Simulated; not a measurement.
# The cost of calculations on Fe3

Fe3 has 3 atoms, and is taken here with a charge of +1 and with spin multiplicity 8, which need not be its ground state. A run at the RPA@PBE/def2-TZVP level (135 basis functions) finished in 7.5 s, on 4 threads of an Arm Neoverse V2, building on an earlier run.

Neighbour distances: Fe–Fe 2.41 to 2.45 Å. Single points, computed with an electronic-structure code. Settings: def2-TZVP (135 functions); unrestricted; no search from other starts; started from an earlier run. Each run used 4 threads of an Arm Neoverse V2.

| Method | Energy (hartree) | Correlation energy (hartree) | Wall time | Notes |
| --- | --- | --- | --- | --- |
| PBE-D4 | −3790.18209 | – | 8.0 s |  |
| B97M-V | −3789.97307 | – | 47 s |  |
| r²SCAN-D4 | −3790.78435 | – | 24 s |  |
| HF | −3786.84192 | – | 11 s |  |
| B3LYP-D4 | −3790.92629 | – | 24 s |  |
| HSE06-D4 | −3790.12256 | – | 24 s |  |
| PBE0-D4 | −3790.14024 | – | 24 s |  |
| RPA@PBE | −3788.78161 | −2.49465 | 7.5 s | 15 frozen orbitals |

No ratio to PBE-D4 is drawn for the higher levels, because of a start from an earlier run. ⟨S²⟩ of the unrestricted determinant reaches 16.95, against 15.75 for a pure spin state.

The RPA@PBE run was launched with `dft run in.yaml --threads 4 --pin off --events-out ev --progress --plain --max-ram 3916MiB`.

Times are wall-clock times, each measured once on a host shared with other jobs, which makes it rough. The times of the program are those of a development build of December 2026. The results hold for the settings shown, and need not be converged.
